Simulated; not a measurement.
# How long does r²SCAN take for LiSiH3Te?

LiSiH3Te has 6 atoms, and is taken here as neutral and with spin multiplicity 1. A run at the r²SCAN-D4/def2-SVP level (68 basis functions) needed 4.8 s, on 1 thread of an AMD EPYC (Zen 3). Every run below took under ten seconds.

Neighbour distances include: Si–Te 2.45 Å, Li–Te 2.71 Å, Li–Si 2.60 Å, Te–H 1.68 Å. Single points, computed with an electronic-structure code. Each run used 1 thread of an AMD EPYC (Zen 3).

| Method | Basis | Energy (hartree) | Wall time | Notes |
| --- | --- | --- | --- | --- |
| r²SCAN-D4 | def2-SVP (68 functions) | −566.71968 | 4.8 s | no search from other starts; core potential |
| HF | STO-3G (44 functions) | −6841.77588 | 1.7 s |  |

No cost ratio is given, since the runs differ in settings.

The r²SCAN-D4/def2-SVP run was launched with `dft run input.yaml --threads 1 --pin off --max-ram 2610MiB --events-out events.jsonl --progress --plain --runs-dir runs`.

Each time is the wall time of a single run on a host shared with other jobs, which makes it rough. The program was a development build of December 2026, and later builds may differ in speed. Unless noted, its times include a search for a lower state from other starts. Results belong to these settings; their convergence is not shown here.
